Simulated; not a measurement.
# Na16Br15Cl at 2 levels of theory: results, times and hardware

The system is a periodic cell of composition Na16Br15Cl. A run at the HSE06 level (64 atoms, 1×1×1 k mesh) finished in 15 s, on one NVIDIA GB200 GPU and 8 threads of an Arm Neoverse V2. Every run below took under a minute.

Cell: 64 atoms, space group Cmmm, edges of 11.818 Å, angles of 90°, 25.79 Å³ per atom. Single points with forces, populations and analysis of states, run with an electronic-structure code. Settings: a 1×1×1 k mesh; no spin polarisation. Each run used one NVIDIA GB200 GPU and 8 threads of an Arm Neoverse V2.
- r²SCAN (plane waves to 500 eV with PAW): 4.0 s; gap 5.03 eV, largest force 0.021 eV/Å
- HSE06 (plane waves to 420 eV with PAW): 15 s; gap 5.47 eV, largest force 0.021 eV/Å

No cost ratio is given, since the runs differ in settings.

The HSE06 run was launched with `dft run in.yaml --threads 8 --pin off --max-ram 118750MiB --runs-dir r --events-out ev --progress --plain --backend cuda --devices 0, --max-vram 170GiB`.

Each time is the wall time of a single run on a shared host, where other jobs can slow it. Other jobs may have used the GPU too. The times of the program are those of a development build of December 2026. Gaps are read on the k mesh, which can miss the band edges. Results belong to these settings; their convergence is not shown here.
